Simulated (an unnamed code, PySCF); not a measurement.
# The cost of calculations on BNH3Br

BNH3Br (SMILES NBBr) has 6 atoms, and is taken here as neutral and with spin multiplicity 1. A run at the CCSD(T)/cc-pVDZ level (70 basis functions) needed 9.0 s in the unnamed code, on 1 thread of an Arm Neoverse V1.

Neighbour distances: B–Br 1.93 Å, B–N 1.38 Å, N–H 1.01 Å, B–H 1.19 Å. Single points, computed with the unnamed code. Settings: cc-pVDZ (70 functions). Each one ran with 1 thread of an Arm Neoverse V1.

| Method | Energy (hartree) | Correlation energy (hartree) | HOMO–LUMO gap (eV) | Wall time | Notes |
| --- | --- | --- | --- | --- | --- |
| BLYP | −2655.60129 | – | 5.84 | 4.5 s |  |
| PBE | −2655.11668 | – | 5.86 | 4.5 s |  |
| r²SCAN | −2655.55484 | – | 6.54 | 8.4 s |  |
| HF | −2653.35780 | – | 14.87 | 2.0 s |  |
| HSE06 | −2655.22085 | – | 7.38 | 6.9 s |  |
| PBE0 | −2655.22102 | – | 8.17 | 5.4 s |  |
| ωB97M-V | −2655.43579 | – | 12.49 | 47 s |  |
| PBE-QIDH | −2654.82802 | – | – | 8.1 s | 11 frozen orbitals |
| MP2 | −2653.74323 | −0.38543 | – | 2.5 s | 11 frozen orbitals |
| RPA@PBE | −2653.95509 | −0.62297 | – | 7.8 s | 11 frozen orbitals |
| CCSD(T) | −2653.78268 | −0.42488 | – | 9.0 s | 11 frozen orbitals |

With matching settings and hardware, r²SCAN took about 1.9 times as long as PBE, ωB97M-V about 10 times and RPA@PBE about 1.7 times. No ratio to PBE is drawn for PBE-QIDH, MP2 or CCSD(T), since the runs differ in settings. MP2 gives 91 % of the correlation energy of CCSD(T).

The geometry is the same as above. Single points with forces, run with PySCF 2.14.0. Each one ran with 1 thread of an Intel Xeon at 2.7 GHz.

| Method | Basis | Energy (hartree) | Correlation energy (hartree) | HOMO–LUMO gap (eV) | Dipole (D) | Notes |
| --- | --- | --- | --- | --- | --- | --- |
| BLYP | 3-21G (46 functions) | −2642.77757 | – | 5.93 | 3.19 |  |
| TPSSh | pcseg-2 (145 functions) | −2655.63840 | – | 6.94 | 2.87 |  |
| MP2 | pcseg-2 (145 functions) | −2653.96541 | −0.53446 | – | – | 11 frozen orbitals |

The CCSD(T)/cc-pVDZ run was launched with `dft run run.yaml --threads 1 --pin off --max-ram 2610MiB --events-out events.jsonl --progress --plain --runs-dir runs`.

Times are wall-clock times, each measured once on a shared host, where other jobs can slow it. The unnamed code was a development build of December 2026, and later builds may differ in speed. Unless noted, its times include a search for a lower state from other starts. The results hold for the settings shown, and need not be converged.
